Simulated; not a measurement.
# How long does r²SCAN take for C4H5FOSe?

C4H5FOSe (SMILES COC1=C[Se]C1F) has 12 atoms, and is taken here as neutral and with spin multiplicity 1. A run at the r²SCAN-D4/def2-SVP level (141 basis functions) finished in 2.1 s, on 4 threads of an Arm Neoverse V1. Every run below took under ten seconds.

Neighbour distances include: C–Se 1.92 to 2.01 Å, C–F 1.35 Å, C–O 1.34 to 1.41 Å, C–C 1.34 to 1.51 Å. Single points, computed with an electronic-structure code. Hardware for each run: 4 threads of an Arm Neoverse V1.

| Method | Basis | Energy (hartree) | Wall time | Notes |
| --- | --- | --- | --- | --- |
| r²SCAN-D4 | def2-SVP (141 functions) | −2731.25720 | 2.1 s | no search from other starts |
| HF | STO-3G (53 functions) | −2697.90319 | 0.26 s |  |

No ratio is drawn from the two times, since the runs differ in settings.

The r²SCAN-D4/def2-SVP run was launched with `dft run input.yaml --threads 4 --pin off --max-ram 7830MiB --events-out events.jsonl --progress --plain --runs-dir runs`.

Each time is the wall time of a single run on a shared host, where other jobs can slow it. The times of the program are those of a development build of December 2026. Unless noted, its times include a search for a lower state from other starts. Results belong to these settings; their convergence is not shown here.
